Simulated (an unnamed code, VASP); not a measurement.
# Li2HgSnS4: PBEsol and r²SCAN

The system is a crystal of composition Li2HgSnS4. A relaxation of cell and atoms at the r²SCAN+rVV10 level (8 atoms, 6×6×6 k mesh) finished in 50 s in the unnamed code, on 4 threads of an Arm Neoverse V2.

Starting cell: 8 atoms, space group I-42m, edges of 6.877 Å, angles of 131.6°, 131.6° and 70.9°, 22.27 Å³ per atom. Relaxation of cell and atoms, computed with the unnamed code. Settings: plane waves to 500 eV with PAW; a 6×6×6 k mesh; no spin polarisation. r²SCAN+rVV10 took 50 s on 4 threads of an Arm Neoverse V2. Result: relaxed volume 22.40 Å³/atom, gap 1.87 eV.

The cell is the same as at the start above. Single point with forces and stress, run with VASP 6.6.1. Settings: plane waves to 750 eV with PAW (Hg, Li_sv, S, Sn_d); a 6×6×6 k mesh; no spin polarisation. PBEsol result: gap 1.44 eV, pressure 0.1 GPa, largest force 0.041 eV/Å.

The r²SCAN+rVV10 run was launched with `dft run input.yaml --threads 4 --pin off --max-ram 4608MiB --backend cpu --events-out ev --progress --plain --runs-dir out`.

Each time is the wall time of a single run on a host shared with other jobs, which makes it rough. The times of the unnamed code are those of a development build of December 2026. Gaps are read on the k mesh, which can miss the band edges. The results hold for the settings shown, and need not be converged.
